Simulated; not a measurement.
# What LDA and CCSD(T) cost for GaSiPH6O

GaSiPH6O (SMILES [SiH3][O][GaH][PH2]) has 10 atoms, and is taken here as neutral and with spin multiplicity 1. A run at the CCSD(T)/def2-TZVPP level (247 basis functions) took 2.4 min, on 4 threads of an Arm Neoverse V1. Every run below took under five minutes.

Neighbour distances include: Ga–P 2.31 Å, Ga–O 1.79 Å, Si–O 1.63 Å, Ga–H 1.56 Å. Single points, computed with an electronic-structure code. Each one ran with 4 threads of an Arm Neoverse V1.

| Method | Basis | Energy (hartree) | Correlation energy (hartree) | HOMO–LUMO gap (eV) | Dipole (D) | Wall time | Notes |
| --- | --- | --- | --- | --- | --- | --- | --- |
| LDA | def2-TZVPP (247 functions) | −2628.61760 | – | 4.16 | – | 1.4 s |  |
| BLYP-D4 | def2-TZVPP (247 functions) | −2634.71687 | – | 4.20 | – | 2.1 s |  |
| B97M-V | def2-TZVPP (247 functions) | −2634.10603 | – | 4.67 | – | 11 s |  |
| r²SCAN-D4 | def2-TZVPP (247 functions) | −2634.55679 | – | 4.77 | 1.45 | 5.5 s | also forces |
| HSE06-D4 | def2-TZVPP (247 functions) | −2634.05260 | – | 5.41 | – | 3.9 s |  |
| PBE0-D4 | def2-TZVPP (247 functions) | −2634.07107 | – | 6.17 | – | 3.4 s |  |
| r²SCAN0-D4 | def2-TZVPP (247 functions) | −2634.51146 | – | 6.47 | – | 6.0 s |  |
| B2PLYP | def2-TZVPP (247 functions) | −2633.99533 | – | – | – | 6.5 s | 20 frozen orbitals |
| MP2 | def2-QZVPP (466 functions) | −2632.51394 | −1.03621 | – | – | 23 s | 20 frozen orbitals |
| RPA@PBE | def2-TZVPP (247 functions) | −2632.60028 | −1.26479 | – | – | 5.5 s | 20 frozen orbitals |
| CCSD(T) | def2-TZVPP (247 functions) | −2632.23436 | −0.82029 | – | – | 2.4 min | 20 frozen orbitals |

At the same numerical settings on the same kind of machine, B2PLYP/def2-TZVPP took about 4.7 times as long as LDA/def2-TZVPP, RPA@PBE/def2-TZVPP about 3.9 times and CCSD(T)/def2-TZVPP about 100 times. No ratio to LDA/def2-TZVPP is drawn for r²SCAN-D4/def2-TZVPP or MP2/def2-QZVPP, since the runs differ in settings.

The CCSD(T)/def2-TZVPP run was launched with `dft run in.yaml --threads 4 --pin off --events-out ev --progress --plain --max-ram 10444MiB`.

Each time is the wall time of a single run on a shared host, where other jobs can slow it. The times of the program are those of a development build of December 2026. Unless noted, its times include a search for a lower state from other starts. The results hold for the settings shown, and need not be converged.
